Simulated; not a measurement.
# How long does PBE0 take for C9H14CuNO?

C9H14CuNO has 26 atoms, and is taken here with a charge of +1 and with spin multiplicity 2. A run at the PBE0-D4/def2-TZVP level (470 basis functions) needed 31 s, on one NVIDIA H100 GPU and 2 threads of an AMD EPYC 7R13 (Zen 3). Every run below took under a minute.

Neighbour distances include: Cu–O 1.79 Å, Cu–N 1.86 Å, C–O 1.41 Å, C–N 1.36 Å. Single points, run with an electronic-structure code. Settings: def2-TZVP (470 functions); unrestricted; no search from other starts; density fitting. Hardware for each run: one NVIDIA H100 GPU and 2 threads of an AMD EPYC 7R13 (Zen 3).

| Method | Energy (hartree) | Wall time | Notes |
| --- | --- | --- | --- |
| PBE-D4 | −2121.02256 | 20 s | started from an earlier run |
| B97M-V | −2121.49590 | 25 s | started from an earlier run |
| PBE0-D4 | −2121.04620 | 31 s |  |

No ratio to PBE-D4 is drawn for B97M-V or PBE0-D4, because of different settings or a start from an earlier run.

The PBE0-D4 run was launched with `dft run in.yaml --threads 2 --pin off --events-out ev --progress --plain --max-ram 32768MiB --backend cuda --devices 0, --max-vram 18GiB`.

Times are wall-clock times, each measured once on a host shared with other jobs, which makes it rough. Other jobs may have used the GPU too. The program was a development build of December 2026, and later builds may differ in speed. The results hold for the settings shown, and need not be converged.
